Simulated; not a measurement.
# How long does r²SCAN take for SiN2H9OF?

SiN2H9OF has 14 atoms, and is taken here as neutral and with spin multiplicity 1. A geometry optimisation at the r²SCAN/6-31G* level (97 basis functions) finished in 2.2 min, on 2 threads of an Intel Xeon 6975P-C (Granite Rapids).

Neighbour distances at the start include: Si–O 1.73 Å, Si–N 1.71 Å, Si–H 1.48 to 1.50 Å, F–H 0.92 Å. No bond of normal length joins SiNH5O, NH3 and HF, which come within 2.11 Å. Geometry optimisation, computed with an electronic-structure code. Settings: 6-31G* (97 functions). r²SCAN took 2.2 min on 2 threads of an Intel Xeon 6975P-C (Granite Rapids). Result: energy −579.32711 hartree, dipole 5.08 D.

Neighbour distances at the start include: Si–O 1.69 Å, Si–N 1.81 Å, Si–H 1.49 to 1.50 Å, F–H 0.93 Å. No bond of normal length joins SiNH5O, HF and NH3, which come within 1.98 Å. Geometry optimisation, run with an electronic-structure code. Settings: def2-SVP (119 functions). PBE-D4 took 74 s on 4 threads of an Arm Neoverse N1. Result: energy −578.77938 hartree, dipole 3.65 D.

The r²SCAN/6-31G* run was launched with `dft run input.yaml --threads 2 --pin off --max-ram 3072MiB --backend cpu --events-out ev --progress --plain --runs-dir out`.

Times are wall-clock times, each measured once on a host shared with other jobs, which makes it rough. The program was a development build of December 2026, and later builds may differ in speed. Unless noted, its times include a search for a lower state from other starts. Results belong to these settings; their convergence is not shown here.
